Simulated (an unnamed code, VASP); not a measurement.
# The cost of calculations on Rb2ZnBr4

The system is a crystal of composition Rb2ZnBr4. A relaxation of cell and atoms at the r²SCAN+rVV10 level (7 atoms, 4×4×4 k mesh) took 2.2 min in the unnamed code, on 4 threads of an Arm Neoverse V2.

Starting cell: 7 atoms, space group I-42m, edges of 7.971 Å, angles of 119.5°, 119.5° and 90.9°, 51.57 Å³ per atom. Relaxation of cell and atoms, computed with the unnamed code. Further output: fields on a grid. Settings: plane waves to 500 eV with PAW; a 4×4×4 k mesh; no spin polarisation. r²SCAN+rVV10 took 2.2 min on 4 threads of an Arm Neoverse V2. Result: relaxed volume 49.71 Å³/atom, gap 4.58 eV.

The cell is the same as at the start above. Single point with forces and stress, computed with VASP 6.6.1. Settings: plane waves to 500 eV with PAW (Br, Rb_sv, Zn); a 6×6×6 k mesh; no spin polarisation; PBEsol. Result: gap 4.14 eV, pressure 0.0 GPa, largest force 0.021 eV/Å.

The r²SCAN+rVV10 run was launched with `dft run input.yaml --threads 4 --pin off --max-ram 4608MiB --backend cpu --events-out ev --progress --plain --runs-dir out`.

Each time is the wall time of a single run on a shared host, where other jobs can slow it. The unnamed code was a development build of December 2026, and later builds may differ in speed. Gaps are read on the k mesh, which can miss the band edges. The results hold for the settings shown, and need not be converged.
